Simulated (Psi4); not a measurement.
# BHSClF at 6 levels of theory: results, times and hardware

BHSClF has 5 atoms, and is taken here with a charge of +1 and with spin multiplicity 2. A run at the CCSD/def2-SVPD level (105 basis functions) needed 82 s in Psi4, on 1 thread of an Intel Xeon 6975P-C (Granite Rapids). Every run below took under five minutes.

Neighbour distances: B–Cl 1.75 Å, B–S 1.79 Å, B–F 1.32 Å, S–H 1.34 Å. Single points, computed with Psi4 1.11. Settings: unrestricted.

| Method | Basis | Energy (hartree) | Correlation energy (hartree) | Wall time | Hardware | Notes |
| --- | --- | --- | --- | --- | --- | --- |
| BLYP | def2-SVPD (105 functions) | −983.06068 | – | 24 s | 1 thread, Intel Xeon 6975P-C (Granite Rapids) | also forces |
| M06-L | def2-SVPD (105 functions) | −983.06450 | – | 40 s | 1 thread, Intel Xeon 6975P-C (Granite Rapids) | also forces |
| r²SCAN | def2-SVPD (105 functions) | −982.96401 | – | 41 s | 1 thread, Intel Xeon 6975P-C (Granite Rapids) | also forces |
| HF | jun-cc-pVDZ (85 functions) | −981.52089 | – | 15 s | 1 thread, AMD EPYC 9B45 (Zen 5) |  |
| B3LYP | def2-SVPD (105 functions) | −983.10866 | – | 23 s | 1 thread, AMD EPYC 9R45 (Zen 5) | also forces |
| CCSD | def2-SVPD (105 functions) | −981.71838 | −0.56564 | 82 s | 1 thread, Intel Xeon 6975P-C (Granite Rapids) | 12 frozen orbitals |

At the same numerical settings on the same kind of machine, r²SCAN/def2-SVPD took about 1.7 times as long as BLYP/def2-SVPD. No ratio to BLYP/def2-SVPD is drawn for B3LYP/def2-SVPD or CCSD/def2-SVPD, since the runs differ in hardware or settings.

The CCSD/def2-SVPD run was launched with `psi4 -i job.inp -o job.out -n 1`.

Times are wall-clock times, each measured once on a host shared with other jobs, which makes it rough. Results belong to these settings; their convergence is not shown here.
